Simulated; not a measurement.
# What PBE and HSE06 cost for CaGa47N48H

The system is a supercell of composition CaGa47N48H with a charge of −1 per cell. A run at the HSE06 level (97 atoms, 1×1×1 shifted k mesh) needed 2.3 min, on one NVIDIA H100 GPU and 4 threads of an AMD EPYC 7R13 (Zen 3), building on an earlier run.

Cell: 97 atoms, edges of 11.150, 11.150 and 10.487 Å, angles of 90°, 90° and 120°, 11.64 Å³ per atom. Single points with forces, run with an electronic-structure code. Settings: spin-polarised; total moment held. Each one ran with one NVIDIA H100 GPU and 4 threads of an AMD EPYC 7R13 (Zen 3).
- PBE (plane waves to 420 eV with PAW (an earlier set); 2×2×2 shifted mesh; started from an earlier run; also populations, field gradients and analysis of states): 37 s; no gap, largest force 0.029 eV/Å, net moment 1.00 μB
- r²SCAN (plane waves to 500 eV with PAW (an earlier set); 1×1×1 shifted mesh): 8.4 s; gap 0.05 eV, largest force 0.389 eV/Å, net moment 1.00 μB
- HSE06 (plane waves to 420 eV with PAW (an earlier set); 1×1×1 shifted mesh; started from an earlier run; also populations, field gradients and analysis of states): 2.3 min; gap 0.25 eV, largest force 0.406 eV/Å, net moment 1.00 μB

No ratio to PBE is drawn for r²SCAN or HSE06, since the runs differ in settings. At one k point in this cell, the results of HSE06 may be off.

Each time is the wall time of a single run on a host shared with other jobs, which makes it rough. Other jobs may have used the GPU too. The program was a development build of December 2026, and later builds may differ in speed. With spin, its times can include a search for a lower state. Gaps lie between the cell's highest filled and lowest empty level on the k mesh. Results belong to these settings; their convergence is not shown here.
